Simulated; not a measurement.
# Timings for In20P20NH3: PBE, HSE06 and more

The system is a slab of composition In20P20NH3. A run at the HSE06-D3(BJ) level (44 atoms, 2×2×1 k mesh) needed 71 s, on one NVIDIA H100 GPU and 2 threads of an AMD EPYC 7R13 (Zen 3).

Cell: 44 atoms, edges of 8.300, 11.738 and 23.800 Å, angles of 90°. Single points, run with an electronic-structure code. Settings: a 2×2×1 k mesh; no spin polarisation.

| Method | Basis | Gap (eV) | Largest force (eV/Å) | Wall time | Hardware | Notes |
| --- | --- | --- | --- | --- | --- | --- |
| PBE | PAW, 420 eV | 0.66 | 1.399 | 93 s | 4 threads, Intel Xeon at 2.5 GHz (Skylake/Cascade Lake) | also forces |
| revPBE-D3(BJ) | PAW, 420 eV | 0.73 | 1.290 | 95 s | 4 threads, Intel Xeon at 2.5 GHz (Skylake/Cascade Lake) | also forces |
| r²SCAN | PAW, 500 eV | 0.91 | 1.404 | 13 s | 1 × NVIDIA H100 + 2 threads, AMD EPYC 7R13 (Zen 3) | also forces |
| HSE06-D3(BJ) | PAW, 420 eV | 1.29 | – | 71 s | 1 × NVIDIA H100 + 2 threads, AMD EPYC 7R13 (Zen 3) |  |

No ratio to PBE is drawn for r²SCAN or HSE06-D3(BJ), since the runs differ in hardware and settings. The gap is 0.63 eV wider with HSE06-D3(BJ) than with PBE. The forces show that the atoms are well away from equilibrium.

Each time is the wall time of a single run on a shared host, where other jobs can slow it. Other jobs may have used the GPU too. The program was a development build of December 2026, and later builds may differ in speed. Gaps lie between the cell's highest filled and lowest empty level on the k mesh. Results belong to these settings; their convergence is not shown here.
